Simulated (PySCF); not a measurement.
# How long does CCSD(T) take for CH6P?

CH6P has 8 atoms, and is taken here as neutral and with spin multiplicity 2. A run at the CCSD(T)/def2-TZVPP level (157 basis functions) took 11 min in PySCF, on 2 threads of an Arm Neoverse V2.

Neighbour distances: P–H 1.42 to 1.50 Å, C–H 1.08 Å. No bond of normal length joins PH3 and CH3, which come within 1.73 Å. The geometry comes from a search for a transition state. Single points, run with PySCF 2.14.0. Settings: def2-TZVPP (157 functions); unrestricted; density fitting. Each run used 2 threads of an Arm Neoverse V2.

| Method | Energy (hartree) | Correlation energy (hartree) | Dipole (D) | Wall time | Notes |
| --- | --- | --- | --- | --- | --- |
| PBE-D4 | −382.77737 | – | 0.98 | 12 s |  |
| SVWN5 | −381.30965 | – | 0.92 | 9.0 s |  |
| r²SCAN-D4 | −382.94797 | – | 1.15 | 31 s |  |
| B3LYP-D4 | −383.03738 | – | 0.98 | 11 s |  |
| PBE0-D4 | −382.81633 | – | 1.11 | 1.9 min |  |
| ωB97M-V | −382.92803 | – | 1.02 | 48 s |  |
| PBE-QIDH | −382.71789 | – | – | 95 s | 6 frozen orbitals |
| MP2 | −382.38135 | −0.34039 | – | 26 s | 6 frozen orbitals |
| CCSD(T) | −382.44343 | −0.40246 | – | 11 min | 6 frozen orbitals |

With matching settings and hardware, PBE-QIDH took about 8.2 times as long as PBE-D4, MP2 about 2.2 times and CCSD(T) about 55 times. MP2 gives 85 % of the correlation energy of CCSD(T).

The CCSD(T) run was launched with `python input.py`.

Each time is the wall time of a single run on a host shared with other jobs, which makes it rough. Results belong to these settings; their convergence is not shown here.
